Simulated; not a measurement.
# CH5AlSiSn at 2 levels of theory: results, times and hardware

CH5AlSiSn (SMILES [AlH2][CH]=[Si]=[SnH2]) has 9 atoms, and is taken here as neutral and with spin multiplicity 1. A run at the r²SCAN-D4/def2-SVP level (101 basis functions) finished in 2.2 s, on 2 threads of an Arm Neoverse V1. Every run below took under ten seconds.

Neighbour distances include: Sn–Si 2.58 Å, Si–C 1.77 Å, Al–C 1.96 Å, Sn–H 1.84 to 1.85 Å. Single points, run with an electronic-structure code. Hardware for each run: 2 threads of an Arm Neoverse V1.
- r²SCAN-D4 (def2-SVP, 101 functions; no search from other starts; core potential): 2.2 s; energy −787.02608 hartree
- HF (STO-3G, 55 functions): 0.46 s; energy −6528.03284 hartree

No cost ratio is given, since the runs differ in settings.

The r²SCAN-D4/def2-SVP run was launched with `dft run input.yaml --threads 2 --pin off --max-ram 4350MiB --events-out events.jsonl --progress --plain --runs-dir runs`.

Each time is the wall time of a single run on a shared host, where other jobs can slow it. The times of the program are those of a development build of December 2026. Unless noted, its times include a search for a lower state from other starts. The results hold for the settings shown, and need not be converged.
